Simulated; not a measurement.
How long does CCSD(T) take for C6H14O?

C6H14O has 21 atoms, and is taken here with a charge of +1 and with spin multiplicity 2. A run at the CCSD(T)/def2-TZVPP level (413 basis functions) finished in 8.1 min, on one NVIDIA H100 GPU and 2 threads of an AMD EPYC 7R13 (Zen 3).

Neighbour distances: C–O 1.43 Å, C–C 1.52 to 1.54 Å, O–H 0.96 Å, C–H 1.09 to 1.10 Å. Single points, computed with an electronic-structure code. Settings: unrestricted. Hardware for each run: one NVIDIA H100 GPU and 2 threads of an AMD EPYC 7R13 (Zen 3).

Method     Basis                       Energy (hartree)  Correlation energy (hartree)  Wall time  Notes
PBE-D4     def2-TZVPP (413 functions)  −311.67203        –                             12 s
r²SCAN-D4  def2-TZVPP (413 functions)  −311.89271        –                             12 s
B3LYP-D4   def2-TZVPP (413 functions)  −312.10179        –                             10 s
PBE0-D4    def2-TZVPP (413 functions)  −311.70456        –                             11 s
ωB97M-V    def2-TZVPP (413 functions)  −311.89687        –                             23 s
B2PLYP     def2-TZVPP (413 functions)  −311.77747        –                             12 s       7 frozen orbitals
MP2        def2-QZVPP (819 functions)  −311.35854        −1.32982                      23 s       7 frozen orbitals
CCSD(T)    def2-TZVPP (413 functions)  −311.40428        −1.39012                      8.1 min    7 frozen orbitals

No ratio to PBE-D4/def2-TZVPP is drawn for the higher levels, because of different settings or searches for a lower state.

The CCSD(T)/def2-TZVPP run was launched with:
    dft run in.yaml --threads 2 --pin off --events-out ev --progress --plain --max-ram 32768MiB --backend cuda --devices 0, --max-vram 18GiB

Times are wall-clock times, each measured once on a shared host, where other jobs can slow it. Other jobs may have used the GPU too. The program was a development build of December 2026, and later builds may differ in speed. Unless noted, its times include a search for a lower state from other starts. Results belong to these settings; their convergence is not shown here.
